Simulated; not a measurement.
# CH9BN2: results and run times by method

CH9BN2 has 13 atoms, and is taken here as neutral and with spin multiplicity 1. A geometry optimisation at the B3LYP/def2-SVP level (101 basis functions) finished in 69 s, on 2 threads of an Arm Neoverse N1.

Neighbour distances at the start include: C–N 1.45 Å, B–N 1.41 to 1.48 Å, N–H 1.01 Å, C–H 1.10 to 1.11 Å. No bond of normal length joins CH7BN2 and H2, which come within 2.27 Å. Geometry optimisation, computed with an electronic-structure code. Settings: def2-SVP (101 functions). B3LYP took 69 s on 2 threads of an Arm Neoverse N1. Result: energy −177.80029 hartree, dipole 1.52 D.

Neighbour distances at the start include: C–N 1.45 Å, B–N 1.42 to 1.49 Å, N–H 1.01 to 1.02 Å, C–H 1.10 to 1.11 Å. No bond of normal length joins CH7BN2 and H2, which come within 2.26 Å. Geometry optimisation, computed with an electronic-structure code. Settings: 6-31G* (78 functions). PBE took 48 s on 1 thread of an Arm Neoverse V2. Result: energy −177.65886 hartree, dipole 1.54 D.

The B3LYP/def2-SVP run was launched with `dft run input.yaml --threads 2 --pin off --max-ram 3072MiB --backend cpu --events-out ev --progress --plain --runs-dir out`.

Each time is the wall time of a single run on a host shared with other jobs, which makes it rough. The times of the program are those of a development build of December 2026. Unless noted, its times include a search for a lower state from other starts. Results belong to these settings; their convergence is not shown here.
